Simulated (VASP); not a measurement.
# How long does r²SCAN take for Mn3GeAs?

The system is a crystal of composition Mn3GeAs. A run at the r²SCAN+U level (5 atoms, 6×6×6 k mesh) needed 28 min in VASP, with 1 MPI rank on an Intel Xeon.

Cell: 5 atoms, space group Pm-3m, edges of 4.129 Å, angles of 90°, 14.08 Å³ per atom. Single points, computed with VASP 6.6.1. Settings: no spin polarisation.
- LDA (plane waves to 500 eV with PAW (As, Ge_d, Mn_pv); 4×4×4 mesh): 17 s with 1 MPI rank on an Intel Xeon Platinum 8375C (Ice Lake); no gap, pressure 10.4 GPa
- r²SCAN+U (plane waves to 550 eV with PAW (As, Ge_d, Mn_pv); 6×6×6 mesh; U = 5 eV on Mn; symmetry off): 28 min with 1 MPI rank on an Intel Xeon; no gap, pressure 24.3 GPa

No ratio is drawn from the two times, since the runs differ in hardware and settings. The time of r²SCAN+U includes a first step with PBE, which took 5.7 min.

Each step of the r²SCAN+U run was launched with `mpirun -np 1 vasp_std > vasp.out`.

Each time is the wall time of a single run on a shared host, where other jobs can slow it. Results belong to these settings; their convergence is not shown here.
